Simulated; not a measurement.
How long does RPA@PBE take for Au6O2?

Au6O2 has 8 atoms, and is taken here as neutral and with spin multiplicity 1. A run at the RPA@PBE/def2-TZVP level (302 basis functions) took 78 s, on 4 threads of an Arm Neoverse V2, building on an earlier run. Every run below took under five minutes.

Neighbour distances: Au–Au 2.64 to 3.40 Å, Au–O 1.94 to 2.14 Å. Single points, run with an electronic-structure code. Settings: def2-TZVP (302 functions); no search from other starts; core potential; started from an earlier run. Each run used 4 threads of an Arm Neoverse V2.

Method        Energy (hartree)  Correlation energy (hartree)  HOMO–LUMO gap (eV)  Dipole (D)  Wall time  Notes
PBE-D4        −965.10971        –                             0.27                3.55        11 s       also forces
revPBE-D4     −965.48113        –                             0.27                –           10 s
r²SCAN-D4     −965.26400        –                             0.33                –           21 s
CAM-B3LYP-D4  −964.59160        –                             3.01                –           30 s
PBE0-D4       −964.75266        –                             1.41                –           30 s
ωB97X-V       −964.62455        –                             4.53                –           62 s
MP2           −961.59205        −3.17523                      –                   –           31 s       2 frozen orbitals
RPA@PBE       −962.32553        −4.17445                      –                   –           78 s       2 frozen orbitals

No ratio to PBE-D4 is drawn for the higher levels, since the runs differ in settings.

The RPA@PBE run was launched with:
    dft run in.yaml --threads 4 --pin off --events-out ev --progress --plain --max-ram 4787MiB

Times are wall-clock times, each measured once on a host shared with other jobs, which makes it rough. The program was a development build of December 2026, and later builds may differ in speed. The results hold for the settings shown, and need not be converged.
